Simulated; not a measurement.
What PBE and CCSD(T) cost for CH4F2Ge

CH4F2Ge has 8 atoms, and is taken here with a charge of +1 and with spin multiplicity 2. A run at the CCSD(T)/def2-SVP level (94 basis functions) needed 3.6 min, on 1 thread of an Arm Neoverse V2. Every run below took under five minutes.

Neighbour distances: Ge–F 1.73 Å, Ge–C 1.92 Å, Ge–H 1.53 Å, C–H 1.09 Å. Single points, computed with an electronic-structure code. Settings: def2-SVP (94 functions); unrestricted. Each one ran with 1 thread of an Arm Neoverse V2.

Method   Energy (hartree)  Correlation energy (hartree)  Wall time  Notes
PBE      −2315.85710       –                             15 s
SVWN5    −2311.61363       –                             7.8 s
r²SCAN   −2316.29815       –                             33 s
HF       −2313.64062       –                             8.4 s
B3LYP    −2316.45030       –                             16 s
BHLYP    −2316.26896       –                             15 s
PBE0     −2315.90088       –                             17 s
MP2      −2314.37156       −0.73095                      10 s       12 frozen orbitals
CCSD(T)  −2314.41221       −0.77159                      3.6 min    12 frozen orbitals

No ratio to PBE is drawn for the higher levels, because of different settings or searches for a lower state. MP2 gives 95 % of the correlation energy of CCSD(T).

The CCSD(T) run was launched with:
    dft run run.yaml --threads 1 --pin off --max-ram 2610MiB --events-out events.jsonl --progress --plain --runs-dir runs

Each time is the wall time of a single run on a host shared with other jobs, which makes it rough. The times of the program are those of a development build of December 2026. Unless noted, its times include a search for a lower state from other starts. The results hold for the settings shown, and need not be converged.
